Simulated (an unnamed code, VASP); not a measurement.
# How long does HSE06 take for Si30C32N?

The system is a supercell of composition Si30C32N with a charge of +1 per cell. A run at the HSE06 level (63 atoms, 1×1×1 shifted k mesh) needed 17 s in the unnamed code, on one NVIDIA H100 GPU and 4 threads of an AMD EPYC 7R13 (Zen 3).

Cell: 63 atoms, edges of 8.714 Å, angles of 90°, 10.50 Å³ per atom. Single point with forces, populations and analysis of states, computed with the unnamed code. Settings: plane waves to 420 eV with PAW; a 1×1×1 shifted k mesh; no spin polarisation; symmetry off. HSE06 took 17 s on one NVIDIA H100 GPU and 4 threads of an AMD EPYC 7R13 (Zen 3). Result: gap 0.77 eV, largest force 0.622 eV/Å.

At one k point in this cell, the results of HSE06 may be off. The forces show that the atoms are well away from equilibrium.

The cell is the same as above. Single point with forces and stress, computed with VASP 6.6.1. Settings: plane waves to 520 eV with PAW (C, N, Si); a 1×1×1 shifted k mesh; no spin polarisation; symmetry off. PBEsol result: largest force 0.360 eV/Å.

A busy host probably lengthened the run of PBEsol.

The HSE06 run was launched with `dft run in.yaml --threads 4 --pin off --max-ram 61750MiB --runs-dir r --events-out ev --progress --plain --backend cuda --devices 0, --max-vram 37GiB`.

Times are wall-clock times, each measured once on a host shared with other jobs, which makes it rough. Other jobs may have used the GPU too. The times of the unnamed code are those of a development build of December 2026. Gaps lie between the cell's highest filled and lowest empty level on the k mesh. The 1×1×1 mesh is coarse, and a denser one would cost more. Results belong to these settings; their convergence is not shown here.
